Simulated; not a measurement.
# C3H9EuO3: results and run times by method

C3H9EuO3 has 16 atoms, and is taken here with a charge of −1 and with spin multiplicity 6, which need not be its ground state. A run at the PBE0-D4/def2-TZVP level (333 basis functions) needed 2.3 min, on 4 threads of an Arm Neoverse V1. Every run below took under ten minutes.

Neighbour distances: Eu–O 2.14 Å, C–O 1.38 Å, C–H 1.12 Å. Single points, computed with an electronic-structure code. Settings: def2-TZVP (333 functions); unrestricted; no search from other starts; core potential. Hardware for each run: 4 threads of an Arm Neoverse V1.

| Method | Energy (hartree) | Wall time | Notes |
| --- | --- | --- | --- |
| PBE-D4 | −1055.70220 | 20 s | started from an earlier run |
| PBE0-D4 | −1055.61787 | 2.3 min |  |
| ωB97M-V | −1055.71078 | 5.3 min | started from an earlier run |

No ratio to PBE-D4 is drawn for PBE0-D4 or ωB97M-V, because of different settings or a start from an earlier run. The highest filled level lies above zero in at least one run, where the extra charge is then held only by the finite basis. ⟨S²⟩ of the unrestricted determinant reaches 9.94, against 8.75 for a pure spin state.

The PBE0-D4 run was launched with `dft run in.yaml --threads 4 --pin off --events-out ev --progress --plain --max-ram 6963MiB`.

Each time is the wall time of a single run on a host shared with other jobs, which makes it rough. The program was a development build of December 2026, and later builds may differ in speed. Results belong to these settings; their convergence is not shown here.
